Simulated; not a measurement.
# MgCdSe2 at 3 levels of theory: results, times and hardware

The system is a crystal of composition MgCdSe2. A run at the HSE06 level (4 atoms, 4×4×4 k mesh) needed 61 s, on 2 threads of an Intel Xeon 6975P-C (Granite Rapids).

Cell: 4 atoms, space group P4/mmm, edges of 3.959, 3.959 and 5.595 Å, angles of 90°, 21.92 Å³ per atom. Single points with forces, stress and bands on a path, run with an electronic-structure code. Settings: no spin polarisation. Each run used 2 threads of an Intel Xeon 6975P-C (Granite Rapids).

| Method | Basis | k mesh | Gap (eV) | Pressure (GPa) | Wall time | Notes |
| --- | --- | --- | --- | --- | --- | --- |
| PBE | PAW, 420 eV | 6×6×6 | none | 1.5 | 3.6 s | also fields on a grid |
| r²SCAN | PAW, 500 eV | 6×6×6 | 0.04 | 0.0 | 5.6 s | also fields on a grid |
| HSE06 | PAW, 420 eV | 4×4×4 | 0.37 | 0.0 | 61 s |  |

No ratio to PBE is drawn for r²SCAN or HSE06, since the runs differ in settings.

Starting cell: 4 atoms, space group P4/mmm, edges of 3.992, 3.992 and 5.631 Å, angles of 90°, 22.43 Å³ per atom. Relaxation of cell and atoms, run with an electronic-structure code. Settings: plane waves to 500 eV with PAW; a 6×6×4 k mesh; no spin polarisation. r²SCAN took 15 s on 2 threads of an Intel Xeon 6975P-C (Granite Rapids). Result: relaxed volume 21.92 Å³/atom, gap 0.04 eV.

The HSE06 run was launched with `dft run input.yaml --threads 2 --pin off --max-ram 2211MiB --backend cpu --events-out ev --progress --plain --runs-dir out`.

Times are wall-clock times, each measured once on a host shared with other jobs, which makes it rough. The program was a development build of December 2026, and later builds may differ in speed. Gaps are read on the k mesh, which can miss the band edges. The results hold for the settings shown, and need not be converged.
